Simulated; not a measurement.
# The cost of calculations on C8H7N

C8H7N (SMILES Cc1ccccc1C#N) has 16 atoms, and is taken here as neutral and with spin multiplicity 3, which need not be its ground state. A run at the PBE0/def2-SVPD level (236 basis functions) took 55 s, on 2 threads of an Arm Neoverse V2. Every run below took under a minute.

Neighbour distances: C–N 1.16 Å, C–C 1.39 to 1.50 Å, C–H 1.09 to 1.10 Å. Single point, run with an electronic-structure code. Settings: def2-SVPD (236 functions); unrestricted. PBE0 took 55 s on 2 threads of an Arm Neoverse V2. Result: energy −362.98929 hartree.

Another geometry was used too. Neighbour distances: C–N 1.15 Å, C–C 1.38 to 1.50 Å, C–H 1.08 to 1.09 Å. Single point, computed with an electronic-structure code. Settings: def2-SVP (161 functions); unrestricted; no search from other starts. r²SCAN-D4 took 13 s on 2 threads of an Arm Neoverse V2. Result: energy −363.19282 hartree.

The PBE0/def2-SVPD run was launched with `dft run input.yaml --threads 2 --pin off --max-ram 5220MiB --events-out events.jsonl --progress --plain --runs-dir runs`.

Each time is the wall time of a single run on a shared host, where other jobs can slow it. The program was a development build of December 2026, and later builds may differ in speed. Unless noted, its times include a search for a lower state from other starts. The results hold for the settings shown, and need not be converged.
